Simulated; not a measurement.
# The cost of calculations on CHBS

CHBS has 4 atoms, and is taken here as neutral and with spin multiplicity 1. A geometry optimisation at the PBE0-D4/def2-SVP level (51 basis functions) finished in 37 s, on 1 thread of an Intel Xeon at 2.5 GHz (Skylake/Cascade Lake). Every run below took under a minute.

Neighbour distances at the start: C–S 1.70 Å, B–C 1.32 Å, C–H 1.09 Å. Geometry optimisation, computed with an electronic-structure code. Settings: def2-SVP (51 functions). PBE0-D4 took 37 s on 1 thread of an Intel Xeon at 2.5 GHz (Skylake/Cascade Lake). Result: energy −461.19401 hartree, dipole 4.05 D.

Neighbour distances at the start: C–S 1.60 Å, B–C 1.45 Å, C–H 1.06 Å. Geometry optimisation, computed with an electronic-structure code. Settings: def2-SVP (51 functions). PBE-D4 took 15 s on 2 threads of an Arm Neoverse V1. Result: energy −461.16020 hartree, dipole 3.41 D.

The PBE0-D4 run was launched with `dft run input.yaml --threads 1 --pin off --max-ram 2048MiB --backend cpu --events-out ev --progress --plain --runs-dir out`.

Times are wall-clock times, each measured once on a shared host, where other jobs can slow it. The times of the program are those of a development build of December 2026. Unless noted, its times include a search for a lower state from other starts. Results belong to these settings; their convergence is not shown here.
